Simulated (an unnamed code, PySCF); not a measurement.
C4H5BCl2O2: results and run times by method

C4H5BCl2O2 (SMILES C=COC(=O)CB(Cl)Cl) has 14 atoms, and is taken here as neutral and with spin multiplicity 1. A run at the CCSD(T)/def2-SVP level (159 basis functions) finished in 67 s in the unnamed code, on 4 threads of an Arm Neoverse V1.

Neighbour distances include: B–Cl 1.75 to 1.76 Å, C–O 1.20 to 1.38 Å, C–C 1.33 to 1.51 Å, B–C 1.58 Å. Single points, run with the unnamed code. Each run used 4 threads of an Arm Neoverse V1.

Method   Basis                       Energy (hartree)  Correlation energy (hartree)  Wall time  Notes
MP2      def2-TZVPP (371 functions)  −1249.59964       −1.56895                      16 s       17 frozen orbitals
CCSD(T)  def2-SVP (159 functions)    −1248.67879       −1.33828                      67 s       17 frozen orbitals

No cost ratio is given, since the runs differ in settings.

Another geometry was used too. Neighbour distances include: B–Cl 1.71 Å, C–O 1.20 to 1.38 Å, C–C 1.32 to 1.52 Å, B–C 1.60 Å. NMR calculation with field gradients, computed with PySCF 2.14.0 (with in-house routines). Settings: pcSseg-1 (192 functions); density fitting; PBE0. Result: mean C shielding 70.4 ppm, mean H shielding 26.98 ppm, HOMO–LUMO gap 5.91 eV.

Neighbour distances include: B–Cl 1.71 Å, C–O 1.20 to 1.38 Å, C–C 1.32 to 1.52 Å, B–C 1.60 Å. Single point, computed with the unnamed code. Settings: def2-SVP (159 functions); no search from other starts. r²SCAN-D4 took 2.6 s on 4 threads of an Arm Neoverse V1. Result: energy −1250.44346 hartree.

The CCSD(T)/def2-SVP run was launched with:
    dft run input.yaml --threads 4 --pin off --max-ram 7830MiB --events-out events.jsonl --progress --plain --runs-dir runs

Each time is the wall time of a single run on a host shared with other jobs, which makes it rough. The times of the unnamed code are those of a development build of December 2026. Unless noted, its times include a search for a lower state from other starts. Results belong to these settings; their convergence is not shown here.
